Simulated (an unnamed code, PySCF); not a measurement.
C2H9AlS at 14 levels of theory: results, times and hardware

C2H9AlS has 13 atoms, and is taken here as neutral and with spin multiplicity 1. A run at the CCSD(T)/def2-TZVPP level (272 basis functions) needed 2.2 min in the unnamed code, on 4 threads of an Arm Neoverse V1.

Neighbour distances include: Al–S 2.20 Å, Al–C 1.95 Å, S–H 1.34 Å, C–H 1.09 to 1.10 Å. No bond of normal length joins C2H7AlS and H2, which come within 2.51 Å. The geometry need not be a minimum. Single points, computed with the unnamed code. Each run used 4 threads of an Arm Neoverse V1.

Method     Basis                       Energy (hartree)  Correlation energy (hartree)  HOMO–LUMO gap (eV)  Wall time  Notes
BLYP-D4    def2-TZVPP (272 functions)  −722.29490        –                             –                   2.2 s
PBE-D4     def2-TZVPP (272 functions)  −721.90790        –                             –                   2.3 s
B97M-V     def2-TZVPP (272 functions)  −722.18085        –                             –                   9.5 s
r²SCAN-D4  def2-TZVPP (272 functions)  −722.23208        –                             –                   3.9 s
HF         STO-3G (37 functions)       −712.26872        –                             –                   0.10 s
B3LYP-D4   def2-TZVPP (272 functions)  −722.40487        –                             –                   2.9 s
PBE0-D4    def2-TZVPP (272 functions)  −721.98387        –                             7.34                3.3 s
ωB97M-V    def2-TZVPP (272 functions)  −722.23195        –                             –                   9.0 s
PBE-QIDH   def2-TZVPP (272 functions)  −721.79499        –                             –                   6.0 s      12 frozen orbitals
MP2        def2-QZVPP (524 functions)  −721.22726        −0.69752                      –                   24 s       12 frozen orbitals
RPA@PBE    def2-TZVPP (272 functions)  −721.61562        −1.15359                      –                   5.5 s      12 frozen orbitals
CCSD(T)    def2-TZVPP (272 functions)  −721.24639        −0.73938                      –                   2.2 min    12 frozen orbitals

On like hardware and at like settings, PBE-QIDH/def2-TZVPP took about 2.7 times as long as PBE-D4/def2-TZVPP, RPA@PBE/def2-TZVPP about 2.4 times and CCSD(T)/def2-TZVPP about 60 times. No ratio to PBE-D4/def2-TZVPP is drawn for MP2/def2-QZVPP, since the runs differ in settings.

Another geometry was used too. Neighbour distances include: Al–S 2.57 Å, Al–C 1.97 Å, S–H 1.34 Å, Al–H 1.60 Å. Single points with forces, run with PySCF 2.14.0. Each one ran with 1 thread of an Intel Xeon at 2.5 GHz (Skylake/Cascade Lake).

Method  Basis                     Energy (hartree)  Correlation energy (hartree)  HOMO–LUMO gap (eV)  Dipole (D)  Notes
SVWN5   6-311G** (142 functions)  −719.07191        –                             4.63                3.37
HF      def2-SVP (109 functions)  −720.17267        –                             13.64               3.61
PBE0    def2-SVP (109 functions)  −721.63751        –                             7.14                3.58
MP2     def2-SVP (109 functions)  −720.68658        −0.51391                      –                   –           12 frozen orbitals

The CCSD(T)/def2-TZVPP run was launched with:
    dft run in.yaml --threads 4 --pin off --events-out ev --progress --plain --max-ram 9574MiB

Times are wall-clock times, each measured once on a shared host, where other jobs can slow it. The times of the unnamed code are those of a development build of December 2026. Unless noted, its times include a search for a lower state from other starts. Results belong to these settings; their convergence is not shown here.
